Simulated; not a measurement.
# Timings for C2H10Al2O2: PBE, PBE0 and more

C2H10Al2O2 has 16 atoms, and is taken here with a charge of −1 and with spin multiplicity 2. A run at the PBE0-D4/def2-TZVPD level (330 basis functions) took 10 s, on 4 threads of an AMD EPYC 9R45 (Zen 5).

Neighbour distances include: Al–Al 2.87 Å, Al–O 1.88 Å, C–O 1.43 Å, Al–H 1.60 Å. Single points, run with an electronic-structure code. Settings: def2-TZVPD (330 functions); unrestricted; no search from other starts. Each one ran with 4 threads of an AMD EPYC 9R45 (Zen 5).
- PBE-D4 (started from an earlier run): 3.6 s; energy −717.20853 hartree
- revPBE-D4 (started from an earlier run): 3.9 s; energy −717.60424 hartree
- PBE0-D4: 10 s; energy −717.26663 hartree

No ratio to PBE-D4 is drawn for PBE0-D4, since the runs differ in settings. The highest filled level lies above zero in at least one run, where the extra charge is then held only by the finite basis.

The PBE0-D4 run was launched with `dft run in.yaml --threads 4 --pin off --events-out ev --progress --plain --max-ram 4787MiB`.

Each time is the wall time of a single run on a shared host, where other jobs can slow it. The times of the program are those of a development build of December 2026. The results hold for the settings shown, and need not be converged.
